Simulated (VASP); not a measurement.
# How long does r²SCAN take for CsCoF3?

The system is a crystal of composition CsCoF3. A run at the r²SCAN level (15 atoms, 4×4×4 k mesh) needed 2.3 h in VASP, with 1 MPI rank on an Intel Xeon.

Cell: 15 atoms, space group R-3m, edges of 8.342 Å, angles of 43.6°, 16.69 Å³ per atom. Single points with forces, stress and populations, computed with VASP 6.6.1. Settings: spin-polarised.
- PBE (plane waves to 600 eV with PAW (Co, Cs_sv, F); 3×3×3 mesh): 21 min with 1 MPI rank on an Intel Xeon Platinum 8375C (Ice Lake); no gap, pressure 1.8 GPa, largest force 0.442 eV/Å, net moment 9.00 μB
- r²SCAN (plane waves to 660 eV with PAW (Co, Cs_sv, F); 4×4×4 mesh; also fields on a grid): 2.3 h with 1 MPI rank on an Intel Xeon; no gap, pressure −0.9 GPa, largest force 0.244 eV/Å, net moment 3.04 μB

No ratio is drawn from the two times, since the runs differ in hardware and settings. The time of r²SCAN includes a first step with PBE, which took 35 min.

Each step of the r²SCAN run was launched with `mpirun -np 1 vasp_std > vasp.out`.

Each time is the wall time of a single run on a host shared with other jobs, which makes it rough. The results hold for the settings shown, and need not be converged.
